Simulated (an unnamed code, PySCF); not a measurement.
# The cost of calculations on C5H6O

C5H6O (SMILES CC1=CC(=O)C1) has 12 atoms, and is taken here as neutral and with spin multiplicity 1. A run at the CCSD(T)/def2-SVP level (114 basis functions) took 18 s in the unnamed code, on 2 threads of an Arm Neoverse V2.

Neighbour distances: C–O 1.20 Å, C–C 1.36 to 1.56 Å, C–H 1.09 to 1.10 Å. Single points, run with the unnamed code. Each one ran with 2 threads of an Arm Neoverse V2.
- PBE0 (def2-SVPD, 171 functions; also forces): 6.0 s; energy −268.82437 hartree, HOMO–LUMO gap 5.90 eV, dipole 4.51 D
- MP2 (def2-TZVPP, 270 functions; 6 frozen orbitals): 8.7 s; energy −268.77922 hartree, correlation energy −1.02953 hartree
- CCSD(T) (def2-SVP, 114 functions; 6 frozen orbitals): 18 s; energy −268.36398 hartree, correlation energy −0.91915 hartree

No ratio to PBE0/def2-SVPD is drawn for MP2/def2-TZVPP or CCSD(T)/def2-SVP, since the runs differ in settings.

Another geometry was used too. Neighbour distances: C–O 1.20 Å, C–C 1.35 to 1.55 Å, C–H 1.07 to 1.09 Å. TDDFT calculations with polarisability, run with PySCF 2.14.0 (with in-house routines). Settings: density fitting. Each one ran with 1 thread of an Arm Neoverse V2.
- BLYP (pcseg-1, 114 functions; 1 singlet and 5 triplets; continuum solvent, water): lowest singlet excitation 3.72 eV, HOMO–LUMO gap 3.60 eV
- PBE0 (def2-SVPD, 171 functions; 6 singlets and 2 triplets; also fields on a grid): lowest singlet excitation 3.95 eV, HOMO–LUMO gap 5.84 eV

Neighbour distances: C–O 1.20 Å, C–C 1.35 to 1.55 Å, C–H 1.07 to 1.09 Å. Single point, run with the unnamed code. Settings: def2-SVP (114 functions); no search from other starts. r²SCAN-D4 took 2.3 s on 2 threads of an Arm Neoverse V2. Result: energy −268.95860 hartree.

The CCSD(T)/def2-SVP run was launched with `dft run input.yaml --threads 2 --pin off --max-ram 4350MiB --events-out events.jsonl --progress --plain --runs-dir runs`.

Times are wall-clock times, each measured once on a shared host, where other jobs can slow it. The unnamed code was a development build of December 2026, and later builds may differ in speed. Unless noted, its times include a search for a lower state from other starts. Results belong to these settings; their convergence is not shown here.
